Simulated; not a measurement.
# GeSbH2O2 at 2 levels of theory: results, times and hardware

GeSbH2O2 has 6 atoms, and is taken here with a charge of +1 and with spin multiplicity 1. A run at the r²SCAN-D4/def2-SVP level (96 basis functions) finished in 4.8 s, on 1 thread of an Arm Neoverse V2. Every run below took under ten seconds.

Neighbour distances: Sb–O 2.13 Å, Ge–O 1.64 to 2.31 Å, O–H 0.97 Å. Single points, run with an electronic-structure code. Each one ran with 1 thread of an Arm Neoverse V2.

| Method | Basis | Energy (hartree) | Wall time | Notes |
| --- | --- | --- | --- | --- |
| r²SCAN-D4 | def2-SVP (96 functions) | −2468.25792 | 4.8 s | no search from other starts; core potential |
| HF | STO-3G (57 functions) | −8451.76316 | 2.2 s |  |

No ratio is drawn from the two times, since the runs differ in settings.

The r²SCAN-D4/def2-SVP run was launched with `dft run input.yaml --threads 1 --pin off --max-ram 2610MiB --events-out events.jsonl --progress --plain --runs-dir runs`.

Times are wall-clock times, each measured once on a host shared with other jobs, which makes it rough. The times of the program are those of a development build of December 2026. Unless noted, its times include a search for a lower state from other starts. The results hold for the settings shown, and need not be converged.
